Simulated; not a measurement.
# How long does CCSD(T) take for C2H11AlSi2?

C2H11AlSi2 (SMILES [CH3][AlH][CH]([SiH3])[SiH3]) has 16 atoms, and is taken here as neutral and with spin multiplicity 1. A run at the CCSD(T)/def2-SVP level (137 basis functions) finished in 19 s, on 2 threads of an Arm Neoverse V2. Every run below took under a minute.

Neighbour distances include: Si–C 1.89 Å, Al–C 1.96 to 1.97 Å, Si–H 1.51 Å, Al–H 1.60 Å. Single points, run with an electronic-structure code. Each one ran with 2 threads of an Arm Neoverse V2.

| Method | Basis | Energy (hartree) | Correlation energy (hartree) | Wall time | Notes |
| --- | --- | --- | --- | --- | --- |
| MP2 | def2-TZVPP (342 functions) | −902.68581 | −0.69636 | 12 s | 17 frozen orbitals |
| CCSD(T) | def2-SVP (137 functions) | −902.27662 | −0.66303 | 19 s | 17 frozen orbitals |

No ratio is drawn from the two times, since the runs differ in settings.

Another geometry was used too. Neighbour distances include: Si–C 1.90 to 1.91 Å, Al–C 1.99 to 2.00 Å, Si–H 1.47 Å, Al–H 1.56 Å. Single point, computed with an electronic-structure code. Settings: def2-SVP (137 functions); no search from other starts. r²SCAN-D4 took 3.3 s on 2 threads of an Arm Neoverse V2. Result: energy −903.79077 hartree, HOMO–LUMO gap 5.13 eV.

The CCSD(T)/def2-SVP run was launched with `dft run input.yaml --threads 2 --pin off --max-ram 5220MiB --events-out events.jsonl --progress --plain --runs-dir runs`.

Each time is the wall time of a single run on a shared host, where other jobs can slow it. The times of the program are those of a development build of December 2026. Unless noted, its times include a search for a lower state from other starts. Results belong to these settings; their convergence is not shown here.
